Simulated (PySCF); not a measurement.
# EuH2OBr3: results and run times by method

EuH2OBr3 has 7 atoms, and is taken here with a charge of −1 and with spin multiplicity 1. A run at the TPSSh level (151 basis functions) took 26 s in PySCF, on 4 threads of an Intel Xeon at 2.7 GHz, building on an earlier run.

Neighbour distances: Eu–Br 2.90 to 2.94 Å, Eu–O 2.59 Å, Eu–H 2.78 Å, O–H 0.98 Å. Single points with forces, computed with PySCF 2.14.0. Settings: Eu lcecp-0-SVP with ECP53, Br def2-SVP, O def2-SVP, H def2-SVP (151 functions); density fitting; 7 f electrons in the core, outside the multiplicity; started from an earlier run. Hardware for each run: 4 threads of an Intel Xeon at 2.7 GHz.

| Method | Energy (hartree) | HOMO–LUMO gap (eV) | Wall time |
| --- | --- | --- | --- |
| revPBE | −7826.98878 | 4.30 | 14 s |
| TPSSh | −7827.40489 | 5.28 | 26 s |

No ratio is drawn from the two times, because of a start from an earlier run.

The TPSSh run was launched with `OMP_NUM_THREADS=4 python run.py`.

Each time is the wall time of a single run on a shared host, where other jobs can slow it. The results hold for the settings shown, and need not be converged.
